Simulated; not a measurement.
# The cost of calculations on Si2NH6OBr

Si2NH6OBr has 11 atoms, and is taken here as neutral and with spin multiplicity 3, which need not be its ground state. A run at the CCSD(T)/def2-SVP level (126 basis functions) took 95 s, on 2 threads of an Intel Xeon Platinum 8259CL (Cascade Lake). Every run below took under five minutes.

Neighbour distances include: Si–O 1.67 Å, Si–N 1.74 to 1.75 Å, Si–H 1.49 to 1.58 Å, O–H 0.97 Å. No bond of normal length joins Br and Si2NH6O, which come within 2.19 Å. Single points, computed with an electronic-structure code. Settings: unrestricted. Hardware for each run: 2 threads of an Intel Xeon Platinum 8259CL (Cascade Lake).
- MP2 (def2-TZVPP, 278 functions; 21 frozen orbitals): 55 s; energy −3284.14197 hartree, correlation energy −0.94486 hartree
- CCSD(T) (def2-SVP, 126 functions; 21 frozen orbitals): 95 s; energy −3283.32673 hartree, correlation energy −0.82730 hartree

No cost ratio is given, since the runs differ in settings.

The CCSD(T)/def2-SVP run was launched with `dft run input.yaml --threads 2 --pin off --max-ram 5220MiB --events-out events.jsonl --progress --plain --runs-dir runs`.

Times are wall-clock times, each measured once on a host shared with other jobs, which makes it rough. The program was a development build of December 2026, and later builds may differ in speed. Unless noted, its times include a search for a lower state from other starts. Results belong to these settings; their convergence is not shown here.
